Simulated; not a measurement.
# Timings for AlSiNH6: r²SCAN and B2GP-PLYP

AlSiNH6 (SMILES [NH2][AlH][SiH3]) has 9 atoms, and is taken here as neutral and with spin multiplicity 3, which need not be its ground state. A run at the B2GP-PLYP/6-31++G** level (98 basis functions) took 6.0 s, on 2 threads of an AMD EPYC 7B13 (Zen 3). Every run below took under ten seconds.

Neighbour distances include: Al–Si 2.45 Å, Al–N 1.77 Å, Si–H 1.49 Å, Al–H 1.59 Å. Single point, run with an electronic-structure code. Settings: 6-31++G** (98 functions); unrestricted. B2GP-PLYP (11 frozen orbitals) took 6.0 s on 2 threads of an AMD EPYC 7B13 (Zen 3). Result: energy −589.68877 hartree.

Another geometry was used too. Neighbour distances include: Al–Si 2.42 Å, Al–N 1.78 Å, Si–H 1.48 Å, Al–H 1.56 Å. Single point, computed with an electronic-structure code. Settings: def2-SVP (80 functions); unrestricted; no search from other starts. r²SCAN-D4 took 5.7 s on 1 thread of an AMD EPYC (Zen 3). Result: energy −589.87334 hartree.

The B2GP-PLYP/6-31++G** run was launched with `dft run in.yaml --threads 2 --pin off --events-out ev --progress --plain --max-ram 4352MiB`.

Times are wall-clock times, each measured once on a shared host, where other jobs can slow it. The times of the program are those of a development build of December 2026. Unless noted, its times include a search for a lower state from other starts. The results hold for the settings shown, and need not be converged.
